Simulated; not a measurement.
# What r²SCAN and CCSD(T) cost for C4H5NO2

C4H5NO2 (SMILES N=C1COCC1=O) has 12 atoms, and is taken here as neutral and with spin multiplicity 1. A run at the CCSD(T)/def2-SVP level (123 basis functions) took 38 s, on 2 threads of an Arm Neoverse V1. Every run below took under a minute.

Neighbour distances include: C–O 1.21 to 1.43 Å, C–N 1.28 Å, C–C 1.52 to 1.53 Å, N–H 1.04 Å. Single points, computed with an electronic-structure code. Each one ran with 2 threads of an Arm Neoverse V1.

| Method | Basis | Energy (hartree) | Correlation energy (hartree) | Wall time | Notes |
| --- | --- | --- | --- | --- | --- |
| MP2 | def2-TZVPP (287 functions) | −359.94081 | −1.29423 | 13 s | 7 frozen orbitals |
| CCSD(T) | def2-SVP (123 functions) | −359.35237 | −1.12546 | 38 s | 7 frozen orbitals |

No ratio is drawn from the two times, since the runs differ in settings.

Another geometry was used too. Neighbour distances include: C–O 1.20 to 1.42 Å, C–N 1.25 Å, C–C 1.50 to 1.51 Å, N–H 1.02 Å. Single point, computed with an electronic-structure code. Settings: def2-SVP (123 functions); no search from other starts. r²SCAN-D4 took 2.7 s on 2 threads of an Arm Neoverse V1. Result: energy −360.11464 hartree, HOMO–LUMO gap 2.59 eV.

The CCSD(T)/def2-SVP run was launched with `dft run input.yaml --threads 2 --pin off --max-ram 5220MiB --events-out events.jsonl --progress --plain --runs-dir runs`.

Times are wall-clock times, each measured once on a shared host, where other jobs can slow it. The times of the program are those of a development build of December 2026. Unless noted, its times include a search for a lower state from other starts. Results belong to these settings; their convergence is not shown here.
